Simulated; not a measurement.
# The cost of calculations on BeO

BeO has 2 atoms, and is taken here as neutral and with spin multiplicity 5, which need not be its ground state. A run at the CCSD(T)/def2-QZVPP level (93 basis functions) took 4.4 s, on 4 threads of an Arm Neoverse V2. Every run below took under ten seconds.

Neighbour distances: Be–O 1.47 Å. Single points, run with an electronic-structure code. Settings: def2-QZVPP (93 functions); unrestricted.

| Method | Energy (hartree) | Correlation energy (hartree) | Wall time | Hardware | Notes |
| --- | --- | --- | --- | --- | --- |
| BLYP | −89.62741 | – | 1.7 s | 1 thread, Arm Neoverse V2 |  |
| PBE | −89.53134 | – | 2.4 s | 1 thread, Arm Neoverse V2 |  |
| B97M-V | −89.63909 | – | 5.5 s | 1 thread, Arm Neoverse V2 |  |
| r²SCAN | −89.60543 | – | 3.2 s | 1 thread, Arm Neoverse V2 |  |
| HF | −89.29517 | – | 1.4 s | 1 thread, Arm Neoverse V2 |  |
| B3LYP | −89.65246 | – | 1.7 s | 1 thread, Arm Neoverse V2 |  |
| PBE0 | −89.54758 | – | 1.2 s | 1 thread, Arm Neoverse V2 |  |
| ωB97M-V | −89.60988 | – | 7.5 s | 1 thread, Arm Neoverse V2 |  |
| B2PLYP | −89.58615 | – | 2.4 s | 1 thread, Arm Neoverse V2 | 2 frozen orbitals |
| CCSD(T) | −89.48203 | −0.18686 | 4.4 s | 4 threads, Arm Neoverse V2 | 2 frozen orbitals |

No ratio to PBE is drawn for the higher levels, because of different hardware or searches for a lower state. A busy host probably lengthened the run of PBE.

The CCSD(T) run was launched with `dft run in.yaml --threads 4 --pin off --events-out ev --progress --plain --max-ram 9574MiB`.

Times are wall-clock times, each measured once on a host shared with other jobs, which makes it rough. The times of the program are those of a development build of December 2026. Unless noted, its times include a search for a lower state from other starts. Results belong to these settings; their convergence is not shown here.
